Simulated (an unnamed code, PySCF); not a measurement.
CH3NOS at 12 levels of theory: results, times and hardware

CH3NOS (SMILES CN=S=O) has 7 atoms, and is taken here as neutral and with spin multiplicity 1. A run at the CCSD(T)/def2-TZVPP level (177 basis functions) needed 18 s in the unnamed code, on one NVIDIA H100 GPU and 2 threads of an AMD EPYC 7R13 (Zen 3).

Neighbour distances: S–O 1.45 Å, N–S 1.51 Å, C–N 1.44 Å, C–H 1.09 Å. Single points, run with the unnamed code.

Method      Basis                       Energy (hartree)  Correlation energy (hartree)  HOMO–LUMO gap (eV)  Dipole (D)  Wall time  Hardware                                            Notes
BLYP-D4     def2-TZVPP (177 functions)  −568.10846        –                             3.85                –           1.6 s      2 threads, AMD EPYC 7R13 (Zen 3)
revPBE-D4   def2-TZVPP (177 functions)  −568.03405        –                             3.85                –           1.6 s      2 threads, AMD EPYC 7R13 (Zen 3)
B97M-V      def2-TZVPP (177 functions)  −567.99721        –                             4.36                –           5.5 s      2 threads, AMD EPYC 7R13 (Zen 3)
r²SCAN-D4   def2-TZVPP (177 functions)  −568.01980        –                             4.22                1.74        4.2 s      2 threads, AMD EPYC 7R13 (Zen 3)                    also forces
HSE06-D4    def2-TZVPP (177 functions)  −567.78952        –                             5.44                –           2.7 s      2 threads, AMD EPYC 7R13 (Zen 3)
PBE0-D4     def2-TZVPP (177 functions)  −567.80502        –                             6.23                –           2.3 s      2 threads, AMD EPYC 7R13 (Zen 3)
r²SCANh-D4  def2-TZVPP (177 functions)  −568.00361        –                             5.13                –           3.6 s      2 threads, AMD EPYC 7R13 (Zen 3)
B2PLYP      def2-TZVPP (177 functions)  −567.88300        –                             –                   –           4.8 s      2 threads, AMD EPYC 7R13 (Zen 3)                    8 frozen orbitals
RPA@PBE     def2-TZVPP (177 functions)  −567.67978        −1.25227                      –                   –           3.8 s      2 threads, AMD EPYC 7R13 (Zen 3)                    8 frozen orbitals
CCSD(T)     cc-pV(D+d)Z (80 functions)  −567.08585        −0.68856                      –                   –           2.2 s      2 threads, AMD EPYC 7R13 (Zen 3)                    8 frozen orbitals
CCSD(T)     def2-TZVPP (177 functions)  −567.33736        −0.85334                      –                   –           18 s       1 × NVIDIA H100 + 2 threads, AMD EPYC 7R13 (Zen 3)  8 frozen orbitals

On like hardware and at like settings, r²SCANh-D4/def2-TZVPP took about 0.65 times as long as B97M-V/def2-TZVPP, and RPA@PBE/def2-TZVPP about 0.68 times. A ratio under one can come from fewer iterations or a quieter host. No ratio to B97M-V/def2-TZVPP is drawn for the other higher levels, because of different hardware or settings or possibly different loads on the hosts. A busy host probably lengthened the run of CCSD(T)/def2-TZVPP.

Neighbour distances: S–O 1.45 Å, N–S 1.51 Å, C–N 1.44 Å, C–H 1.09 Å. NMR calculations, computed with PySCF 2.14.0 (with in-house routines). Settings: pcSseg-2 (193 functions); density fitting. Each run used 1 thread of an Arm Neoverse V1.

Method   Mean C shielding (ppm)  Mean H shielding (ppm)  HOMO–LUMO gap (eV)
KT3      145.1                   27.91                   3.82
ωB97X-D  148.4                   28.00                   9.79

The CCSD(T)/def2-TZVPP run was launched with:
    dft run in.yaml --threads 2 --pin off --events-out ev --progress --plain --max-ram 32768MiB --backend cuda --devices 0, --max-vram 18GiB

Times are wall-clock times, each measured once on a shared host, where other jobs can slow it. Other jobs may have used the GPU too. The unnamed code was a development build of December 2026, and later builds may differ in speed. Unless noted, its times include a search for a lower state from other starts. Results belong to these settings; their convergence is not shown here.
